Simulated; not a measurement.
What PBE and r²SCAN cost for SnTe

The system is a crystal of composition SnTe. A relaxation of cell and atoms at the r²SCAN level (8 atoms, 4×4×4 k mesh) took 7.1 min, on 1 thread of an Arm Neoverse V2. Every run below took under ten minutes.

Starting cell: 8 atoms, space group P2_13, edges of 6.289 Å, angles of 90°, 31.09 Å³ per atom. Relaxations of cell and atoms, computed with an electronic-structure code. Settings: no spin polarisation.

Method  Basis        k mesh  Relaxed volume (Å³/atom)  Gap (eV)  Wall time  Hardware
PBE     PAW, 420 eV  6×6×6   32.93                     0.05      9.7 min    1 thread, Arm Neoverse V1
r²SCAN  PAW, 500 eV  4×4×4   32.26                     0.24      7.1 min    1 thread, Arm Neoverse V2

No cost ratio is given, since the runs differ in hardware and settings.

The r²SCAN run was launched with:
    dft run input.yaml --threads 1 --pin off --max-ram 3072MiB --backend cpu --events-out ev --progress --plain --runs-dir out

Each time is the wall time of a single run on a shared host, where other jobs can slow it. The times of the program are those of a development build of December 2026. Gaps are read on the k mesh, which can miss the band edges. The results hold for the settings shown, and need not be converged.
